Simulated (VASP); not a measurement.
# The cost of calculations on In3AlSb2

The system is a crystal of composition In3AlSb2. A run at the r²SCAN level (6 atoms, 12×12×6 k mesh) finished in 17 min in VASP, with 1 MPI rank on an Intel Xeon (Emerald Rapids).

Cell: 6 atoms, space group P-6m2, edges of 5.358, 5.358 and 6.458 Å, angles of 90°, 90° and 120°, 26.76 Å³ per atom. Single points with forces and stress, run with VASP 6.6.1. Settings: a 12×12×6 k mesh; no spin polarisation.

| Method | Basis | Gap (eV) | Pressure (GPa) | Largest force (eV/Å) | Wall time | Hardware |
| --- | --- | --- | --- | --- | --- | --- |
| PBE | PAW (Al, In_d, Sb), 520 eV | none | 0.0 | 0.007 | 9.3 min | 1 MPI rank, Intel Xeon Platinum 8375C (Ice Lake) |
| r²SCAN | PAW (Al, In_d, Sb), 550 eV | none | −0.9 | 0.192 | 17 min | 1 MPI rank, Intel Xeon (Emerald Rapids) |

No cost ratio is given, since the runs differ in hardware and settings. The time of r²SCAN includes a first step with PBE, which took 4.4 min.

Each step of the r²SCAN run was launched with `mpirun -np 1 vasp_std > vasp.out`.

Times are wall-clock times, each measured once on a shared host, where other jobs can slow it. Results belong to these settings; their convergence is not shown here.
